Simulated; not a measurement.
# The cost of calculations on B6N6H18

B6N6H18 has 30 atoms, and is taken here with a charge of −1 and with spin multiplicity 2. A run at the PBE0-D4/def2-TZVP level (480 basis functions) took 15 s, on one NVIDIA H100 GPU and 2 threads of an AMD EPYC 7R13 (Zen 3).

Neighbour distances: B–N 1.56 to 1.59 Å, N–H 1.02 to 1.03 Å, B–H 1.22 to 1.24 Å. Single points, computed with an electronic-structure code. Settings: def2-TZVP (480 functions); unrestricted; no search from other starts; density fitting. Hardware for each run: one NVIDIA H100 GPU and 2 threads of an AMD EPYC 7R13 (Zen 3).
- PBE-D4 (started from an earlier run): 18 s; energy −488.35301 hartree
- LC-ωPBE (started from an earlier run): 15 s; energy −488.66717 hartree
- PBE0-D4: 15 s; energy −488.42427 hartree

No ratio to PBE-D4 is drawn for LC-ωPBE or PBE0-D4, because of different settings or a start from an earlier run. The highest filled level lies above zero in at least one run, where the extra charge is then held only by the finite basis.

The PBE0-D4 run was launched with `dft run in.yaml --threads 2 --pin off --events-out ev --progress --plain --max-ram 32768MiB --backend cuda --devices 0, --max-vram 18GiB`.

Each time is the wall time of a single run on a host shared with other jobs, which makes it rough. Other jobs may have used the GPU too. The program was a development build of December 2026, and later builds may differ in speed. Results belong to these settings; their convergence is not shown here.
